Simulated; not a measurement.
# Timings for C3H8Cl3HfN: PBE, CCSD(T) and more

C3H8Cl3HfN has 16 atoms, and is taken here with a charge of +1 and with spin multiplicity 2. A run at the CCSD(T)/def2-TZVPP level (418 basis functions) needed 4.5 min, on one NVIDIA H100 GPU and 5 threads of an AMD EPYC 7R13 (Zen 3). Every run below took under five minutes.

Neighbour distances include: Hf–Cl 2.34 to 2.35 Å, Hf–N 1.99 Å, C–N 1.46 Å, C–C 1.52 Å. Single points, computed with an electronic-structure code. Settings: unrestricted; core potential. Hardware for each run: one NVIDIA H100 GPU and 5 threads of an AMD EPYC 7R13 (Zen 3).

| Method | Basis | Energy (hartree) | Correlation energy (hartree) | Wall time | Notes |
| --- | --- | --- | --- | --- | --- |
| PBE-D4 | def2-TZVPP (418 functions) | −1601.82618 | – | 24 s |  |
| r²SCAN-D4 | def2-TZVPP (418 functions) | −1602.42535 | – | 23 s |  |
| B3LYP-D4 | def2-TZVPP (418 functions) | −1602.67269 | – | 13 s |  |
| PBE0-D4 | def2-TZVPP (418 functions) | −1601.91889 | – | 15 s |  |
| ωB97M-V | def2-TZVPP (418 functions) | −1602.34304 | – | 16 s |  |
| B2PLYP | def2-TZVPP (418 functions) | −1601.92969 | – | 13 s | 19 frozen orbitals |
| MP2 | def2-QZVPP (759 functions) | −1600.57183 | −1.71976 | 19 s | 19 frozen orbitals |
| CCSD(T) | def2-TZVPP (418 functions) | −1600.53258 | −1.72757 | 4.5 min | 19 frozen orbitals |

No ratio to PBE-D4/def2-TZVPP is drawn for the higher levels, because of different settings or searches for a lower state.

The CCSD(T)/def2-TZVPP run was launched with `dft run in.yaml --threads 5 --pin off --events-out ev --progress --plain --max-ram 66560MiB --backend cuda --devices 0, --max-vram 37GiB`.

Times are wall-clock times, each measured once on a shared host, where other jobs can slow it. Other jobs may have used the GPU too. The program was a development build of December 2026, and later builds may differ in speed. Unless noted, its times include a search for a lower state from other starts. The results hold for the settings shown, and need not be converged.
